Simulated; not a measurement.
# C4H6B2O at 3 levels of theory: results, times and hardware

C4H6B2O (SMILES Bc1ccc(B)o1) has 13 atoms, and is taken here as neutral and with spin multiplicity 1. A run at the CCSD(T)/def2-SVP level (128 basis functions) finished in 31 s, on 2 threads of an Arm Neoverse V2. Every run below took under a minute.

Neighbour distances include: C–O 1.35 Å, C–C 1.39 to 1.40 Å, B–C 1.53 Å, C–H 1.09 Å. Single points, run with an electronic-structure code. Hardware for each run: 2 threads of an Arm Neoverse V2.
- MP2 (def2-TZVPP, 301 functions; 7 frozen orbitals): 13 s; energy −280.30981 hartree, correlation energy −1.05576 hartree
- CCSD(T) (def2-SVP, 128 functions; 7 frozen orbitals): 31 s; energy −279.88729 hartree, correlation energy −0.94656 hartree

No cost ratio is given, since the runs differ in settings.

Another geometry was used too. Neighbour distances include: C–O 1.35 Å, C–C 1.39 to 1.40 Å, B–C 1.53 Å, C–H 1.07 Å. Single point, computed with an electronic-structure code. Settings: def2-SVP (128 functions); no search from other starts. r²SCAN-D4 took 3.3 s on 2 threads of an Arm Neoverse V2. Result: energy −280.53273 hartree, HOMO–LUMO gap 3.37 eV.

The CCSD(T)/def2-SVP run was launched with `dft run input.yaml --threads 2 --pin off --max-ram 5220MiB --events-out events.jsonl --progress --plain --runs-dir runs`.

Times are wall-clock times, each measured once on a host shared with other jobs, which makes it rough. The program was a development build of December 2026, and later builds may differ in speed. Unless noted, its times include a search for a lower state from other starts. Results belong to these settings; their convergence is not shown here.
